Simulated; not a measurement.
# The cost of calculations on C7H10O

C7H10O (SMILES C=CC(C=C)=C(C)O) has 18 atoms, and is taken here as neutral and with spin multiplicity 1. A run at the CCSD(T)/def2-SVP level (162 basis functions) finished in 78 s, on 2 threads of an Intel Xeon at 2.7 GHz.

Neighbour distances: C–O 1.36 Å, C–C 1.35 to 1.49 Å, O–H 0.97 Å, C–H 1.09 to 1.10 Å. Single points, run with an electronic-structure code. Each run used 2 threads of an Intel Xeon at 2.7 GHz.

| Method | Basis | Energy (hartree) | Correlation energy (hartree) | Wall time | Notes |
| --- | --- | --- | --- | --- | --- |
| MP2 | def2-TZVPP (388 functions) | −347.21234 | −1.38493 | 24 s | 8 frozen orbitals |
| CCSD(T) | def2-SVP (162 functions) | −346.68551 | −1.24655 | 78 s | 8 frozen orbitals |

No ratio is drawn from the two times, since the runs differ in settings.

Another geometry was used too. Neighbour distances: C–O 1.36 Å, C–C 1.33 to 1.50 Å, O–H 0.97 Å, C–H 1.08 to 1.09 Å. Single point, computed with an electronic-structure code. Settings: def2-SVP (162 functions); no search from other starts. r²SCAN-D4 took 2.8 s on 2 threads of an Intel Xeon at 2.7 GHz. Result: energy −347.46501 hartree, HOMO–LUMO gap 3.64 eV.

The CCSD(T)/def2-SVP run was launched with `dft run input.yaml --threads 2 --pin off --max-ram 5220MiB --events-out events.jsonl --progress --plain --runs-dir runs`.

Times are wall-clock times, each measured once on a host shared with other jobs, which makes it rough. The program was a development build of December 2026, and later builds may differ in speed. Unless noted, its times include a search for a lower state from other starts. The results hold for the settings shown, and need not be converged.
